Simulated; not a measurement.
# C3H2Si: results and run times by method

C3H2Si (SMILES C#CC#[SiH]) has 6 atoms, and is taken here as neutral and with spin multiplicity 1. A run at the r²SCAN-D4/def2-SVP level (70 basis functions) finished in 1.5 s, on 2 threads of an Intel Xeon at 2.5 GHz (Skylake/Cascade Lake). Every run below took under ten seconds.

Neighbour distances: Si–C 1.70 Å, C–C 1.21 to 1.37 Å, Si–H 1.45 Å, C–H 1.05 Å. Single points, computed with an electronic-structure code. Each one ran with 2 threads of an Intel Xeon at 2.5 GHz (Skylake/Cascade Lake).

| Method | Basis | Energy (hartree) | Wall time | Notes |
| --- | --- | --- | --- | --- |
| r²SCAN-D4 | def2-SVP (70 functions) | −404.51775 | 1.5 s | no search from other starts |
| HF | STO-3G (26 functions) | −398.64368 | 0.20 s |  |

No ratio is drawn from the two times, since the runs differ in settings.

The r²SCAN-D4/def2-SVP run was launched with `dft run input.yaml --threads 2 --pin off --max-ram 4350MiB --events-out events.jsonl --progress --plain --runs-dir runs`.

Times are wall-clock times, each measured once on a host shared with other jobs, which makes it rough. The times of the program are those of a development build of December 2026. Unless noted, its times include a search for a lower state from other starts. Results belong to these settings; their convergence is not shown here.
